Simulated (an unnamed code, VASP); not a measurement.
How long does HSE06 take for CuSi64?

The system is a supercell of composition CuSi64 with a charge of +1 per cell. A run at the HSE06 level (65 atoms, 1×1×1 shifted k mesh) needed 39 s in the unnamed code, on one NVIDIA H100 GPU and 2 threads of an AMD EPYC 7R13 (Zen 3).

Cell: 65 atoms, edges of 10.866 Å, angles of 90°, 19.74 Å³ per atom. Single points with forces, populations and analysis of states, run with the unnamed code. Settings: a 1×1×1 shifted k mesh; no spin polarisation; symmetry off. Each run used one NVIDIA H100 GPU and 2 threads of an AMD EPYC 7R13 (Zen 3).

Method  Basis        Gap (eV)  Largest force (eV/Å)  Wall time
LDA     PAW, 420 eV  0.81      0.103                 6.0 s
PBE     PAW, 420 eV  0.91      0.080                 7.9 s
r²SCAN  PAW, 500 eV  1.12      0.052                 14 s
HSE06   PAW, 420 eV  1.58      0.102                 39 s
PBE0    PAW, 420 eV  2.26      0.101                 35 s

No ratio to PBE is drawn for r²SCAN, HSE06 or PBE0, because of different settings or a GPU on a shared host. From PBE to HSE06 the gap goes from 0.91 to 1.58 eV.

Cell: 65 atoms, edges of 10.866 Å, angles of 90°, 19.74 Å³ per atom. Its atoms' positions may differ from those above. Single points with forces and stress, computed with VASP 6.6.1. Settings: no spin polarisation.

Method  Basis                 k mesh         Largest force (eV/Å)  Hardware                                              Notes
PBE     PAW (Cu, Si), 400 eV  1×1×1 shifted  0.080                 1 MPI rank, AMD EPYC (Zen 5)                          symmetry off
r²SCAN  PAW (Cu, Si), 440 eV  1×1×1 shifted  0.073                 1 MPI rank, AMD EPYC (Zen 5)                          symmetry off
HSE06   PAW (Cu, Si), 520 eV  1×1×1          0.210                 1 × NVIDIA H100 + 4 MPI ranks, AMD EPYC 7R13 (Zen 3)  PRECFOCK = Fast; also fields on a grid

Another structure of this composition, at the start: 65 atoms, edges of 10.862 Å, angles of 90°, 19.72 Å³ per atom. Relaxations of the atoms, computed with the unnamed code. Settings: a 2×2×2 shifted k mesh; no spin polarisation. Each run used 8 threads of an Intel Xeon 6975P-C (Granite Rapids).

Method  Basis        Gap (eV)  Wall time
PBE     PAW, 420 eV  0.88      24 s
r²SCAN  PAW, 500 eV  1.09      38 s

No ratio is drawn from the two times, since the runs differ in settings.

The HSE06 (unnamed code) run was launched with:
    dft run in.yaml --threads 2 --pin off --max-ram 20900MiB --runs-dir r --events-out ev --progress --plain --backend cuda --devices 0, --max-vram 18GiB

Each time is the wall time of a single run on a host shared with other jobs, which makes it rough. Other jobs may have used the GPU too. The times of the unnamed code are those of a development build of December 2026. Gaps lie between the cell's highest filled and lowest empty level on the k mesh. The results hold for the settings shown, and need not be converged.
